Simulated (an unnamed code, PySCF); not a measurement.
# C3H5N3 at 4 levels of theory: results, times and hardware

C3H5N3 (SMILES Nc1cn[nH]c1) has 11 atoms, and is taken here as neutral and with spin multiplicity 1. A run at the CCSD(T)/def2-SVP level (109 basis functions) needed 25 s in the unnamed code, on 2 threads of an Arm Neoverse N1.

Neighbour distances include: N–N 1.34 Å, C–N 1.34 to 1.40 Å, C–C 1.40 to 1.43 Å, N–H 1.02 Å. Single points, run with the unnamed code. Each run used 2 threads of an Arm Neoverse N1.

| Method | Basis | Energy (hartree) | Correlation energy (hartree) | Wall time | Notes |
| --- | --- | --- | --- | --- | --- |
| MP2 | def2-TZVPP (256 functions) | −281.02193 | −1.09975 | 13 s | 6 frozen orbitals |
| CCSD(T) | def2-SVP (109 functions) | −280.56589 | −0.96171 | 25 s | 6 frozen orbitals |

No cost ratio is given, since the runs differ in settings.

Another geometry was used too. Neighbour distances include: N–N 1.32 Å, C–N 1.32 to 1.39 Å, C–C 1.38 to 1.41 Å, N–H 1.01 Å. TDDFT calculation with polarisability, computed with PySCF 2.14.0 (with in-house routines). Settings: def2-SVPD (160 functions); density fitting; BHandHLYP (6 singlets and 2 triplets). Result: lowest singlet excitation 5.50 eV, HOMO–LUMO gap 8.06 eV.

Neighbour distances include: N–N 1.32 Å, C–N 1.32 to 1.39 Å, C–C 1.38 to 1.41 Å, N–H 1.01 Å. Single point, run with the unnamed code. Settings: def2-SVP (109 functions); no search from other starts. r²SCAN-D4 took 3.9 s on 2 threads of an Arm Neoverse N1. Result: energy −281.19042 hartree.

The CCSD(T)/def2-SVP run was launched with `dft run input.yaml --threads 2 --pin off --max-ram 4350MiB --events-out events.jsonl --progress --plain --runs-dir runs`.

Each time is the wall time of a single run on a host shared with other jobs, which makes it rough. The times of the unnamed code are those of a development build of December 2026. Unless noted, its times include a search for a lower state from other starts. Results belong to these settings; their convergence is not shown here.
